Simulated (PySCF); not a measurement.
# C4H6N2: results and run times by method

C4H6N2 (SMILES Cc1cnc[nH]1) has 12 atoms, and is taken here as neutral and with spin multiplicity 1. An NMR calculation at the PBE0/pcSseg-1 level (132 basis functions) needed 14 s in PySCF, on 1 thread of an Arm Neoverse V1. Every run below took under a minute.

Neighbour distances: C–N 1.30 to 1.37 Å, C–C 1.37 to 1.48 Å, N–H 1.01 Å, C–H 1.07 to 1.09 Å. NMR calculations, run with PySCF 2.14.0 (with in-house routines). Settings: pcSseg-1 (132 functions); density fitting.
- BP86 (also field gradients): 13 s on 1 thread of an Arm Neoverse V2; mean C shielding 82.1 ppm, mean H shielding 26.85 ppm, HOMO–LUMO gap 5.20 eV
- OLYP: 12 s on 1 thread of an Arm Neoverse V2; mean C shielding 86.6 ppm, mean H shielding 26.89 ppm, HOMO–LUMO gap 5.19 eV
- PBE0 (also field gradients): 14 s on 1 thread of an Arm Neoverse V1; mean C shielding 84.8 ppm, mean H shielding 26.81 ppm, HOMO–LUMO gap 7.23 eV

No ratio to BP86 is drawn for PBE0, since the runs differ in hardware and settings.

Times are wall-clock times, each measured once on a host shared with other jobs, which makes it rough. The results hold for the settings shown, and need not be converged.
